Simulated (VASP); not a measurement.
# CaMg9O10: results and run times by method

The system is an interface cell of composition CaMg9O10. A run at the HSE06 level (20 atoms, 4×4×1 k mesh) needed 27 min in VASP, on one NVIDIA H100 GPU and 4 MPI ranks on an AMD EPYC 7R13 (Zen 3).

Cell: 20 atoms, edges of 3.371, 3.371 and 20.266 Å, angles of 90°. Single points with forces and stress, computed with VASP 6.6.1. Settings: plane waves to 520 eV with PAW (Ca_sv, Mg, O); no spin polarisation.

| Method | k mesh | Gap (eV) | Largest force (eV/Å) | Wall time | Hardware | Notes |
| --- | --- | --- | --- | --- | --- | --- |
| PBEsol | 6×6×1 | 2.89 | 0.052 | 3.0 min | 1 MPI rank, Intel Xeon Platinum 8488C (Sapphire Rapids) |  |
| HSE06 | 4×4×1 | 4.47 | 0.174 | 27 min | 1 × NVIDIA H100 + 4 MPI ranks, AMD EPYC 7R13 (Zen 3) | PRECFOCK = Fast; also fields on a grid |

No cost ratio is given, since the runs differ in hardware and settings. The time of HSE06 includes a first step with PBE, which took 33 s. A busy host probably lengthened the run of HSE06.

Each step of the HSE06 run was launched with `mpirun -np 4 vasp_std > vasp.out`.

Times are wall-clock times, each measured once on a host shared with other jobs, which makes it rough. Other jobs may have used the GPU too. Gaps lie between the cell's highest filled and lowest empty level on the k mesh. Results belong to these settings; their convergence is not shown here.
